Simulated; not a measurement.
# How long does r²SCAN take for LuNiSi2?

The system is a crystal of composition LuNiSi2. A relaxation of cell and atoms at the r²SCAN level (8 atoms, 8×8×8 k mesh) took 2.3 min, on 8 threads of an Arm Neoverse V2.

Starting cell: 8 atoms, space group Cmcm, edges of 8.524, 8.524 and 3.866 Å, angles of 90°, 90° and 153.7°, 15.56 Å³ per atom. Relaxations of cell and atoms, run with an electronic-structure code. Further output: fields on a grid. Settings: an 8×8×8 k mesh; no spin polarisation. Hardware for each run: 8 threads of an Arm Neoverse V2.
- PBE (plane waves to 420 eV with PAW): 1.7 min; relaxed volume 15.73 Å³/atom, no gap
- PBEsol (plane waves to 420 eV with PAW): 90 s; relaxed volume 15.21 Å³/atom, no gap
- r²SCAN (plane waves to 500 eV with PAW): 2.3 min; relaxed volume 15.42 Å³/atom, no gap

No ratio to PBE is drawn for r²SCAN, since the runs differ in settings.

The r²SCAN run was launched with `dft run input.yaml --threads 8 --pin off --max-ram 14336MiB --backend cpu --events-out ev --progress --plain --runs-dir out`.

Times are wall-clock times, each measured once on a host shared with other jobs, which makes it rough. The program was a development build of December 2026, and later builds may differ in speed. Results belong to these settings; their convergence is not shown here.
